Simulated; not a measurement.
# MgSiH2ClF: results and run times by method

MgSiH2ClF (SMILES F[SiH2][Mg][Cl]) has 6 atoms, and is taken here as neutral and with spin multiplicity 1. A run at the CCSD(T)/def2-TZVPP level (175 basis functions) needed 65 s, on 2 threads of an Arm Neoverse V1.

Neighbour distances: Mg–Cl 2.19 Å, Mg–Si 2.58 Å, Si–F 1.62 Å, Si–H 1.49 Å. Single points, computed with an electronic-structure code. Settings: def2-TZVPP (175 functions). Hardware for each run: 2 threads of an Arm Neoverse V1.

| Method | Energy (hartree) | Correlation energy (hartree) | HOMO–LUMO gap (eV) | Wall time | Notes |
| --- | --- | --- | --- | --- | --- |
| PBE-D4 | −1050.45609 | – | – | 1.6 s |  |
| r²SCAN-D4 | −1050.89035 | – | – | 4.3 s |  |
| B3LYP-D4 | −1051.08165 | – | – | 2.5 s |  |
| PBE0-D4 | −1050.54167 | – | 6.01 | 2.7 s |  |
| ωB97M-V | −1050.93201 | – | – | 9.5 s |  |
| CCSD(T) | −1049.67015 | −0.81595 | – | 65 s | 12 frozen orbitals |

At the same numerical settings on the same kind of machine, r²SCAN-D4 took about 2.6 times as long as PBE-D4, ωB97M-V about 5.8 times and CCSD(T) about 39 times.

The CCSD(T) run was launched with `dft run in.yaml --threads 2 --pin off --events-out ev --progress --plain --max-ram 4352MiB`.

Times are wall-clock times, each measured once on a shared host, where other jobs can slow it. The times of the program are those of a development build of December 2026. Unless noted, its times include a search for a lower state from other starts. The results hold for the settings shown, and need not be converged.
